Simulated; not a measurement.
# How long does CCSD(T) take for SiHSO?

SiHSO has 4 atoms, and is taken here with a charge of −1 and with spin multiplicity 1. A run at the CCSD(T)/def2-TZVPPD level (156 basis functions) needed 12 s, on 2 threads of an Arm Neoverse V2. Every run below took under a minute.

Neighbour distances: Si–S 2.33 Å, Si–O 1.55 Å, S–H 1.34 Å. Single points, run with an electronic-structure code. Settings: def2-TZVPPD (156 functions). Each run used 2 threads of an Arm Neoverse V2.

| Method | Energy (hartree) | Correlation energy (hartree) | HOMO–LUMO gap (eV) | Wall time | Notes |
| --- | --- | --- | --- | --- | --- |
| PBE-D4 | −763.27973 | – | – | 1.0 s |  |
| r²SCAN-D4 | −763.57571 | – | – | 2.3 s |  |
| B3LYP-D4 | −763.71332 | – | – | 1.8 s |  |
| PBE0-D4 | −763.32527 | – | 4.51 | 1.4 s |  |
| ωB97M-V | −763.60988 | – | – | 5.5 s |  |
| CCSD(T) | −762.62217 | −0.58878 | – | 12 s | 11 frozen orbitals |

With matching settings and hardware, r²SCAN-D4 took about 2.3 times as long as PBE-D4, ωB97M-V about 5.5 times and CCSD(T) about 12 times.

The CCSD(T) run was launched with `dft run in.yaml --threads 2 --pin off --events-out ev --progress --plain --max-ram 4352MiB`.

Times are wall-clock times, each measured once on a host shared with other jobs, which makes it rough. The program was a development build of December 2026, and later builds may differ in speed. Unless noted, its times include a search for a lower state from other starts. The results hold for the settings shown, and need not be converged.
